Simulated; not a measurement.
# ZrH4SeO3 at 2 levels of theory: results, times and hardware

ZrH4SeO3 has 9 atoms, and is taken here with a charge of +1 and with spin multiplicity 2. A run at the B97/def2-SVPD level (176 basis functions) finished in 18 s, on 4 threads of an Arm Neoverse V1.

Neighbour distances: Zr–Se 2.62 Å, Zr–O 1.91 to 1.92 Å, Se–H 1.47 Å, O–H 0.95 Å. Single points with forces, run with an electronic-structure code. Settings: core potential. Each run used 4 threads of an Arm Neoverse V1.
- PBE-D4 (def2-TZVPD, 253 functions; restricted open-shell): 19 s; energy −2676.15459 hartree
- B97 (def2-SVPD, 176 functions; unrestricted): 18 s; energy −2675.97137 hartree

No ratio is drawn from the two times, since the runs differ in settings.

The B97/def2-SVPD run was launched with `dft run in.yaml --threads 4 --pin off --events-out ev --progress --plain --max-ram 11315MiB`.

Each time is the wall time of a single run on a shared host, where other jobs can slow it. The times of the program are those of a development build of December 2026. Unless noted, its times include a search for a lower state from other starts. The results hold for the settings shown, and need not be converged.
